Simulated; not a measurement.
# Timings for LaPd2In: PBE and r²SCAN

The system is a crystal of composition LaPd2In. A relaxation of cell and atoms at the r²SCAN level (8 atoms, 12×12×4 k mesh) needed 5.7 min, on 1 thread of an Arm Neoverse V1.

Starting cell: 8 atoms, space group P6_3/mmc, edges of 4.663, 4.663 and 9.396 Å, angles of 90°, 90° and 120°, 22.11 Å³ per atom. Relaxations of cell and atoms, computed with an electronic-structure code. Settings: no spin polarisation. Each one ran with 1 thread of an Arm Neoverse V1.

| Method | Basis | k mesh | Relaxed volume (Å³/atom) | Gap (eV) | Wall time |
| --- | --- | --- | --- | --- | --- |
| PBE | PAW, 420 eV | 9×9×4 | 22.46 | none | 2.5 min |
| r²SCAN | PAW, 500 eV | 12×12×4 | 22.09 | none | 5.7 min |

No ratio is drawn from the two times, since the runs differ in settings.

The r²SCAN run was launched with `dft run input.yaml --threads 1 --pin off --max-ram 2560MiB --backend cpu --events-out ev --progress --plain --runs-dir out`.

Each time is the wall time of a single run on a host shared with other jobs, which makes it rough. The program was a development build of December 2026, and later builds may differ in speed. Results belong to these settings; their convergence is not shown here.
